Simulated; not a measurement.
C2H4S at 2 levels of theory: results, times and hardware

C2H4S (SMILES CC=S) has 7 atoms, and is taken here as neutral and with spin multiplicity 3, which need not be its ground state. A run at the PBE0/def2-TZVPD level (156 basis functions) finished in 4.2 s, on 2 threads of an Arm Neoverse V1. Every run below took under ten seconds.

Neighbour distances: C–S 1.61 Å, C–C 1.48 Å, C–H 1.09 to 1.10 Å. Single point, run with an electronic-structure code. Settings: def2-TZVPD (156 functions); unrestricted. PBE0 took 4.2 s on 2 threads of an Arm Neoverse V1. Result: energy −476.51725 hartree.

Neighbour distances: C–S 1.61 Å, C–C 1.48 Å, C–H 1.09 to 1.10 Å. Single point with forces, run with an electronic-structure code. Settings: cc-pVTZ (150 functions); unrestricted. revPBE took 1.4 s on 4 threads of an Arm Neoverse V1. Result: energy −476.66041 hartree, dipole 1.08 D.

The PBE0/def2-TZVPD run was launched with:
    dft run input.yaml --threads 2 --pin off --max-ram 4350MiB --events-out events.jsonl --progress --plain --runs-dir runs

Times are wall-clock times, each measured once on a host shared with other jobs, which makes it rough. The times of the program are those of a development build of December 2026. Unless noted, its times include a search for a lower state from other starts. Results belong to these settings; their convergence is not shown here.
